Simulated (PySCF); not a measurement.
# Timings for C3H2NO: BLYP, B3LYP and more

C3H2NO (SMILES [c-]1cocn1) has 7 atoms, and is taken here with a charge of −1 and with spin multiplicity 1. A run at the B3LYP-D3(BJ)/ma-def2-TZVP level (187 basis functions) took 6.2 s in PySCF, on 1 thread of an Arm Neoverse V1. Every run below took under a minute.

Neighbour distances: C–O 1.34 to 1.40 Å, C–N 1.29 to 1.45 Å, C–C 1.37 Å, C–H 1.09 Å. Single points, run with PySCF 2.14.0 (with in-house routines). Settings: ma-def2-TZVP (187 functions); density fitting. Hardware for each run: 1 thread of an Arm Neoverse V1.
- BLYP-D3(BJ): 14 s; energy −245.48188 hartree, HOMO–LUMO gap 1.76 eV
- OPBE: 14 s; energy −245.41770 hartree, HOMO–LUMO gap 1.56 eV
- B3LYP-D3(BJ): 6.2 s; energy −245.53979 hartree, HOMO–LUMO gap 3.08 eV
- HSE06: 15 s; energy −245.26986 hartree, HOMO–LUMO gap 2.80 eV
- PBE0-D3(BJ): 5.5 s; energy −245.25245 hartree, HOMO–LUMO gap 3.44 eV

With matching settings and hardware, PBE0-D3(BJ) took about 0.41 times as long as BLYP-D3(BJ). A ratio under one can come from fewer iterations or a quieter host. The highest filled level lies above zero in at least one run, where the extra charge is then held only by the finite basis.

Times are wall-clock times, each measured once on a host shared with other jobs, which makes it rough. The results hold for the settings shown, and need not be converged.
